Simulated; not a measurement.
# What PBE and r²SCAN cost for LaRuO3

The system is a crystal of composition LaRuO3. A run at the r²SCAN level (10 atoms, 6×6×6 k mesh) took 3.6 min, on 1 thread of an Intel Xeon at 2.5 GHz (Skylake/Cascade Lake). Every run below took under five minutes.

Cell: 10 atoms, space group R-3c, edges of 5.492 Å, angles of 63.4°, 12.61 Å³ per atom. Single points with forces, stress and populations, run with an electronic-structure code. Settings: a 6×6×6 k mesh; spin-polarised. Each one ran with 1 thread of an Intel Xeon at 2.5 GHz (Skylake/Cascade Lake).

| Method | Basis | Gap (eV) | Pressure (GPa) | Largest force (eV/Å) | Net moment (μB) | Wall time |
| --- | --- | --- | --- | --- | --- | --- |
| PBE | PAW, 420 eV | none | 0.0 | 0.001 | 1.88 | 2.0 min |
| r²SCAN | PAW, 500 eV | none | −3.1 | 0.107 | 2.00 | 3.6 min |

No ratio is drawn from the two times, since the runs differ in settings.

The r²SCAN run was launched with `dft run input.yaml --threads 1 --pin off --max-ram 2560MiB --backend cpu --events-out ev --progress --plain --runs-dir out`.

Times are wall-clock times, each measured once on a shared host, where other jobs can slow it. The times of the program are those of a development build of December 2026. With spin, its times can include a search for a lower state. Some runs may not have reached the lowest state. The results hold for the settings shown, and need not be converged.
